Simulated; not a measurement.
The cost of calculations on Zn7H20Se7

Zn7H20Se7 has 34 atoms, and is taken here as neutral and with spin multiplicity 1. A run at the MP2/def2-SVP level (541 basis functions) needed 9.5 s, on one NVIDIA H100 GPU and 4 threads of an AMD EPYC 7R13 (Zen 3), building on an earlier run. Every run below took under a minute.

Neighbour distances: Zn–Se 2.54 to 2.77 Å, Zn–Zn 2.71 Å, Se–H 1.48 to 1.50 Å, Zn–H 1.56 to 1.72 Å. No bond of normal length joins ZnH7Se3 and Zn6H13Se4, which come within 3.10 Å. Single points, computed with an electronic-structure code. Settings: no search from other starts. Each run used one NVIDIA H100 GPU and 4 threads of an AMD EPYC 7R13 (Zen 3).

Method     Basis                      Energy (hartree)  Correlation energy (hartree)  HOMO–LUMO gap (eV)  Dipole (D)  Wall time  Notes
PBE-D4     def2-TZVP (792 functions)  −29274.41208      –                             3.42                9.96        10 s       density fitting; started from an earlier run; also forces
r²SCAN-D4  def2-TZVP (792 functions)  −29278.64836      –                             3.81                –           8.5 s      density fitting; started from an earlier run
HF         STO-3G (272 functions)     −28926.46771      –                             4.88                –           14 s
BHLYP-D4   def2-TZVP (792 functions)  −29278.44691      –                             7.26                –           11 s       density fitting; started from an earlier run
PBE0-D4    def2-TZVP (792 functions)  −29275.09624      –                             5.32                –           16 s       density fitting; started from an earlier run
MP2        def2-SVP (541 functions)   −29255.41937      −4.01620                      –                   –           9.5 s      126 frozen orbitals; started from an earlier run

No ratio to PBE-D4/def2-TZVP is drawn for the higher levels, since the runs differ in settings.

The MP2/def2-SVP run was launched with:
    dft run in.yaml --threads 4 --pin off --events-out ev --progress --plain --max-ram 66560MiB --backend cuda --devices 0, --max-vram 37GiB

Times are wall-clock times, each measured once on a host shared with other jobs, which makes it rough. Other jobs may have used the GPU too. The program was a development build of December 2026, and later builds may differ in speed. Results belong to these settings; their convergence is not shown here.
